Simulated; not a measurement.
# C2H10AsB: results and run times by method

C2H10AsB has 14 atoms, and is taken here as neutral and with spin multiplicity 1. A run at the CCSD(T)/def2-TZVPP level (281 basis functions) finished in 46 s, on 8 threads of an Intel Xeon 6975P-C (Granite Rapids).

Neighbour distances include: B–As 1.99 Å, C–C 1.52 Å, As–H 1.51 Å, C–H 1.09 to 1.10 Å. No bond of normal length joins BAsH4 and C2H6, which come within 2.37 Å. The geometry need not be a minimum. Single points, run with an electronic-structure code. Each one ran with 8 threads of an Intel Xeon 6975P-C (Granite Rapids).

| Method | Basis | Energy (hartree) | Correlation energy (hartree) | HOMO–LUMO gap (eV) | Wall time | Notes |
| --- | --- | --- | --- | --- | --- | --- |
| BLYP-D4 | def2-TZVPP (281 functions) | −2342.94478 | – | – | 0.95 s |  |
| PBE-D4 | def2-TZVPP (281 functions) | −2342.45278 | – | – | 1.1 s |  |
| B97M-V | def2-TZVPP (281 functions) | −2342.55987 | – | – | 3.1 s |  |
| r²SCAN-D4 | def2-TZVPP (281 functions) | −2342.87585 | – | – | 1.4 s |  |
| HF | STO-3G (43 functions) | −2314.26351 | – | – | 0.15 s |  |
| B3LYP-D4 | def2-TZVPP (281 functions) | −2343.03421 | – | – | 2.1 s |  |
| PBE0-D4 | def2-TZVPP (281 functions) | −2342.54760 | – | 5.55 | 3.0 s |  |
| ωB97M-V | def2-TZVPP (281 functions) | −2342.74335 | – | – | 4.1 s |  |
| PBE-QIDH | def2-TZVPP (281 functions) | −2342.20558 | – | – | 3.5 s | 12 frozen orbitals |
| MP2 | def2-QZVPP (560 functions) | −2341.56926 | −1.06922 | – | 16 s | 12 frozen orbitals |
| RPA@PBE | def2-TZVPP (281 functions) | −2341.70645 | −1.31059 | – | 3.6 s | 12 frozen orbitals |
| CCSD(T) | def2-TZVPP (281 functions) | −2341.29292 | −0.84355 | – | 46 s | 12 frozen orbitals |

At the same numerical settings on the same kind of machine, PBE-QIDH/def2-TZVPP took about 3.3 times as long as PBE-D4/def2-TZVPP, RPA@PBE/def2-TZVPP about 3.4 times and CCSD(T)/def2-TZVPP about 43 times. No ratio to PBE-D4/def2-TZVPP is drawn for MP2/def2-QZVPP, since the runs differ in settings.

The CCSD(T)/def2-TZVPP run was launched with `dft run in.yaml --threads 8 --pin off --events-out ev --progress --plain --max-ram 19148MiB`.

Each time is the wall time of a single run on a host shared with other jobs, which makes it rough. The times of the program are those of a development build of December 2026. Unless noted, its times include a search for a lower state from other starts. The results hold for the settings shown, and need not be converged.
